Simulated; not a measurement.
# Timings for HfZrO4: PBE, CCSD(T) and more

HfZrO4 has 6 atoms, and is taken here as neutral and with spin multiplicity 1. A run at the CCSD(T)/def2-TZVP level (204 basis functions) finished in 4.2 min, on 4 threads of an Arm Neoverse V1, building on an earlier run. Every run below took under five minutes.

Neighbour distances: Hf–Zr 2.99 Å, Hf–O 1.77 to 1.98 Å, Zr–O 1.75 to 1.99 Å. Single points, run with an electronic-structure code. Settings: def2-TZVP (204 functions); no search from other starts; core potential; started from an earlier run. Each run used 4 threads of an Arm Neoverse V1.

| Method | Energy (hartree) | Correlation energy (hartree) | HOMO–LUMO gap (eV) | Dipole (D) | Wall time | Notes |
| --- | --- | --- | --- | --- | --- | --- |
| PBE-D4 | −396.13136 | – | 2.34 | – | 2.5 s |  |
| B97M-V | −396.29568 | – | 2.66 | – | 10 s |  |
| r²SCAN-D4 | −396.29089 | – | 2.98 | – | 5.5 s |  |
| PBE0-D4 | −396.02789 | – | 4.41 | – | 3.9 s |  |
| ωB97M-V | −396.13004 | – | 7.86 | 11.71 | 15 s | also forces |
| RPA@PBE | −395.94060 | −2.25590 | – | – | 7.0 s | 4 frozen orbitals |
| CCSD(T) | −395.40226 | −1.59720 | – | – | 4.2 min | 4 frozen orbitals |

No ratio to PBE-D4 is drawn for the higher levels, because of different settings or a start from an earlier run.

The CCSD(T) run was launched with `dft run in.yaml --threads 4 --pin off --events-out ev --progress --plain --max-ram 8704MiB`.

Each time is the wall time of a single run on a host shared with other jobs, which makes it rough. The times of the program are those of a development build of December 2026. Results belong to these settings; their convergence is not shown here.
